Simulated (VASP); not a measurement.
# MgPtS3: results and run times by method

The system is a periodic cell of composition MgPtS3. A run at the r²SCAN level (5 atoms, 12×12×4 k mesh) took 22 min in VASP, with 1 MPI rank on an Intel Xeon.

Cell: 5 atoms, edges of 3.761, 3.761 and 8.899 Å, angles of 102°, 102° and 60°, 21.16 Å³ per atom. Single points with forces and stress, computed with VASP 6.6.1. Settings: a 12×12×4 k mesh; no spin polarisation.

| Method | Basis | Gap (eV) | Pressure (GPa) | Largest force (eV/Å) | Wall time | Hardware | Notes |
| --- | --- | --- | --- | --- | --- | --- | --- |
| PBE | PAW (Mg, Pt, S), 600 eV | 0.40 | −0.2 | 0.032 | 5.8 min | 1 MPI rank, AMD EPYC (Zen 5) | also fields on a grid |
| r²SCAN | PAW (Mg, Pt, S), 660 eV | 0.47 | −1.8 | 0.138 | 22 min | 1 MPI rank, Intel Xeon |  |

No ratio is drawn from the two times, since the runs differ in hardware and settings. The time of r²SCAN includes a first step with PBE, which took 6.7 min.

Each step of the r²SCAN run was launched with `mpirun -np 1 vasp_std > vasp.out`.

Each time is the wall time of a single run on a shared host, where other jobs can slow it. Gaps are read on the k mesh, which can miss the band edges. Results belong to these settings; their convergence is not shown here.
